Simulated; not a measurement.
# Timings for CH4GaO: r²SCAN and PBE0

CH4GaO (SMILES C[OH+][Ga]) has 7 atoms, and is taken here with a charge of +1 and with spin multiplicity 3, which need not be its ground state. A run at the PBE0/def2-TZVPD level (167 basis functions) finished in 15 s, on 2 threads of an Intel Xeon Platinum 8259CL (Cascade Lake). Every run below took under a minute.

Neighbour distances: Ga–O 2.17 Å, C–O 1.47 Å, O–H 0.97 Å, C–H 1.09 Å. Single point, run with an electronic-structure code. Settings: def2-TZVPD (167 functions); unrestricted. PBE0 took 15 s on 2 threads of an Intel Xeon Platinum 8259CL (Cascade Lake). Result: energy −2039.85812 hartree.

Another geometry was used too. Neighbour distances: Ga–O 2.20 Å, C–O 1.45 Å, O–H 0.97 Å, C–H 1.09 Å. Single point, run with an electronic-structure code. Settings: def2-SVP (80 functions); unrestricted; no search from other starts. r²SCAN-D4 took 2.8 s on 2 threads of an Intel Xeon Platinum 8259CL (Cascade Lake). Result: energy −2039.78468 hartree.

The PBE0/def2-TZVPD run was launched with `dft run input.yaml --threads 2 --pin off --max-ram 4350MiB --events-out events.jsonl --progress --plain --runs-dir runs`.

Each time is the wall time of a single run on a host shared with other jobs, which makes it rough. The program was a development build of December 2026, and later builds may differ in speed. Unless noted, its times include a search for a lower state from other starts. The results hold for the settings shown, and need not be converged.
